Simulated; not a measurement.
# What PBE and PBE0 cost for Si4Te4

Si4Te4 has 8 atoms, and is taken here with a charge of −1 and with spin multiplicity 2. A run at the PBE0-D4/def2-SVP level (176 basis functions) finished in 25 s, on 4 threads of an Arm Neoverse V2. Every run below took under a minute.

Neighbour distances: Si–Te 2.48 to 2.94 Å, Si–Si 2.42 Å. Single points, run with an electronic-structure code. Settings: def2-SVP (176 functions); unrestricted; no search from other starts; core potential. Each one ran with 4 threads of an Arm Neoverse V2.
- BLYP-D4 (started from an earlier run): 11 s; energy −2229.72949 hartree
- PBE-D4 (started from an earlier run): 11 s; energy −2229.34236 hartree
- PBE0-D4: 25 s; energy −2229.49747 hartree

No ratio to PBE-D4 is drawn for PBE0-D4, since the runs differ in settings. The highest filled level lies above zero in at least one run, where the extra charge is then held only by the finite basis.

The PBE0-D4 run was launched with `dft run in.yaml --threads 4 --pin off --events-out ev --progress --plain --max-ram 4787MiB`.

Times are wall-clock times, each measured once on a host shared with other jobs, which makes it rough. The program was a development build of December 2026, and later builds may differ in speed. Results belong to these settings; their convergence is not shown here.
